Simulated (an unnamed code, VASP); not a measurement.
# The cost of calculations on NaSi2P3

The system is a crystal of composition NaSi2P3. A relaxation of cell and atoms at the r²SCAN+rVV10 level (6 atoms, 6×6×8 k mesh) took 18 min in VASP, with 1 MPI rank on an AMD EPYC (Zen 5).

Starting cell: 6 atoms, space group P6/mmm, edges of 6.294, 6.294 and 3.188 Å, angles of 90°, 90° and 120°, 18.23 Å³ per atom. Relaxation of cell and atoms, run with VASP 6.6.1. Settings: plane waves to 550 eV with PAW (Na_pv, P, Si); a 6×6×8 k mesh; no spin polarisation. r²SCAN+rVV10 took 18 min with 1 MPI rank on an AMD EPYC (Zen 5). Result: relaxed volume 18.35 Å³/atom, no gap.

The time of r²SCAN+rVV10 includes a first relaxation with PBE, which took 1.9 min.

Starting cell: 6 atoms, space group P6/mmm, edges of 5.741, 5.741 and 3.705 Å, angles of 90°, 90° and 120°, 17.63 Å³ per atom. Relaxation of cell and atoms, run with the unnamed code. Settings: plane waves to 420 eV with PAW; a 3×3×4 k mesh; no spin polarisation. PBE result: relaxed volume 18.59 Å³/atom, no gap.

Each step of the r²SCAN+rVV10 run was launched with `mpirun -np 1 vasp_std > vasp.out`.

Each time is the wall time of a single run on a shared host, where other jobs can slow it. The results hold for the settings shown, and need not be converged.
